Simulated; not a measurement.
# Timings for GeSiHF3: r²SCAN, CCSD(T) and more

GeSiHF3 (SMILES [F][Ge][SiH](F)F) has 6 atoms, and is taken here as neutral and with spin multiplicity 1. A run at the CCSD(T)/def2-SVP level (97 basis functions) took 9.6 s, on 1 thread of an Intel Xeon 6975P-C (Granite Rapids). Every run below took under ten seconds.

Neighbour distances: Ge–Si 2.53 Å, Ge–F 1.77 Å, Si–F 1.62 Å, Si–H 1.49 Å. Single points, run with an electronic-structure code. Hardware for each run: 1 thread of an Intel Xeon 6975P-C (Granite Rapids).
- PBE0 (def2-TZVPD, 226 functions; also forces): 9.3 s; energy −2666.24909 hartree, HOMO–LUMO gap 3.47 eV, dipole 1.43 D
- MP2 (def2-TZVPP, 197 functions; 17 frozen orbitals): 6.0 s; energy −2664.57890 hartree, correlation energy −1.08489 hartree
- CCSD(T) (def2-SVP, 97 functions; 17 frozen orbitals): 9.6 s; energy −2663.60707 hartree, correlation energy −0.88218 hartree

No ratio to PBE0/def2-TZVPD is drawn for MP2/def2-TZVPP or CCSD(T)/def2-SVP, since the runs differ in settings.

Another geometry was used too. Neighbour distances: Ge–Si 2.45 Å, Ge–F 1.81 Å, Si–F 1.62 Å, Si–H 1.46 Å. Single point, computed with an electronic-structure code. Settings: def2-SVP (97 functions); no search from other starts. r²SCAN-D4 took 1.6 s on 1 thread of an Intel Xeon 6975P-C (Granite Rapids). Result: energy −2665.99359 hartree, HOMO–LUMO gap 2.01 eV.

The CCSD(T)/def2-SVP run was launched with `dft run input.yaml --threads 1 --pin off --max-ram 2610MiB --events-out events.jsonl --progress --plain --runs-dir runs`.

Times are wall-clock times, each measured once on a host shared with other jobs, which makes it rough. The times of the program are those of a development build of December 2026. Unless noted, its times include a search for a lower state from other starts. The results hold for the settings shown, and need not be converged.
